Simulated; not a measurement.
# What HF and r²SCAN cost for CH3OSe

CH3OSe (SMILES C[O+]=[Se]) has 6 atoms, and is taken here with a charge of +1 and with spin multiplicity 1. A run at the r²SCAN-D4/def2-SVP level (75 basis functions) took 0.86 s, on 1 thread of an AMD EPYC 9R45 (Zen 5). Every run below took under ten seconds.

Neighbour distances: Se–O 1.68 Å, C–O 1.39 Å, C–H 1.09 to 1.10 Å. Single points, run with an electronic-structure code. Each one ran with 1 thread of an AMD EPYC 9R45 (Zen 5).
- r²SCAN-D4 (def2-SVP, 75 functions; no search from other starts): 0.86 s; energy −2515.83058 hartree
- HF (STO-3G, 31 functions): 0.14 s; energy −2486.23175 hartree

No ratio is drawn from the two times, since the runs differ in settings.

The r²SCAN-D4/def2-SVP run was launched with `dft run input.yaml --threads 1 --pin off --max-ram 2610MiB --events-out events.jsonl --progress --plain --runs-dir runs`.

Times are wall-clock times, each measured once on a host shared with other jobs, which makes it rough. The program was a development build of December 2026, and later builds may differ in speed. Unless noted, its times include a search for a lower state from other starts. The results hold for the settings shown, and need not be converged.
